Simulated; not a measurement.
# SiN: results and run times by method

The system is a crystal of composition SiN. A run at the r²SCAN level (4 atoms, 12×12×12 k mesh) finished in 82 s, on 1 thread of an AMD EPYC (Zen 3). Every run below took under five minutes.

Starting cell: 4 atoms, space group R3m, edges of 6.859 Å, angles of 24.5°, 12.19 Å³ per atom. Relaxation of cell and atoms, computed with an electronic-structure code. Settings: plane waves to 420 eV with PAW; an 8×8×8 k mesh; no spin polarisation. PBE took 61 s on 1 thread of an AMD EPYC (Zen 3). Result: relaxed volume 12.76 Å³/atom, gap 1.45 eV.

Another cell: 4 atoms, space group R3m, edges of 7.833 Å, angles of 21.3°, 13.93 Å³ per atom. Single point with forces and stress, run with an electronic-structure code. Settings: plane waves to 500 eV with PAW; a 12×12×12 k mesh; no spin polarisation. r²SCAN took 82 s on 1 thread of an AMD EPYC (Zen 3). Result: gap 2.02 eV, pressure −3.5 GPa, largest force 0.392 eV/Å.

The r²SCAN run was launched with `dft run input.yaml --threads 1 --pin off --max-ram 2560MiB --backend cpu --events-out ev --progress --plain --runs-dir out`.

Times are wall-clock times, each measured once on a shared host, where other jobs can slow it. The times of the program are those of a development build of December 2026. Gaps are read on the k mesh, which can miss the band edges. The results hold for the settings shown, and need not be converged.
